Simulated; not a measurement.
# C8H20HfO4 at 4 levels of theory: results, times and hardware

C8H20HfO4 has 33 atoms, and is taken here as neutral and with spin multiplicity 1. A run at the MP2/def2-SVP level (300 basis functions) finished in 27 s, on 4 threads of an Arm Neoverse N1, building on an earlier run.

Neighbour distances: Hf–O 1.94 Å, C–O 1.39 Å, C–C 1.52 Å, C–H 1.10 to 1.11 Å. Single points, computed with an electronic-structure code. Settings: no search from other starts; core potential; started from an earlier run. Each one ran with 4 threads of an Arm Neoverse N1.

| Method | Basis | Energy (hartree) | Correlation energy (hartree) | HOMO–LUMO gap (eV) | Dipole (D) | Wall time | Notes |
| --- | --- | --- | --- | --- | --- | --- | --- |
| PBE-D4 | def2-SVP (300 functions) | −664.87443 | – | 5.65 | – | 12 s |  |
| r²SCAN-D4 | def2-TZVP (532 functions) | −665.98774 | – | 6.37 | 0.01 | 48 s | also forces |
| PBE0-D4 | def2-SVP (300 functions) | −664.89720 | – | 7.92 | – | 25 s |  |
| MP2 | def2-SVP (300 functions) | −663.42328 | −2.11030 | – | – | 27 s | 12 frozen orbitals |

No ratio to PBE-D4/def2-SVP is drawn for r²SCAN-D4/def2-TZVP, PBE0-D4/def2-SVP or MP2/def2-SVP, because of different settings or a start from an earlier run.

The MP2/def2-SVP run was launched with `dft run in.yaml --threads 4 --pin off --events-out ev --progress --plain --max-ram 6963MiB`.

Each time is the wall time of a single run on a host shared with other jobs, which makes it rough. The program was a development build of December 2026, and later builds may differ in speed. The results hold for the settings shown, and need not be converged.
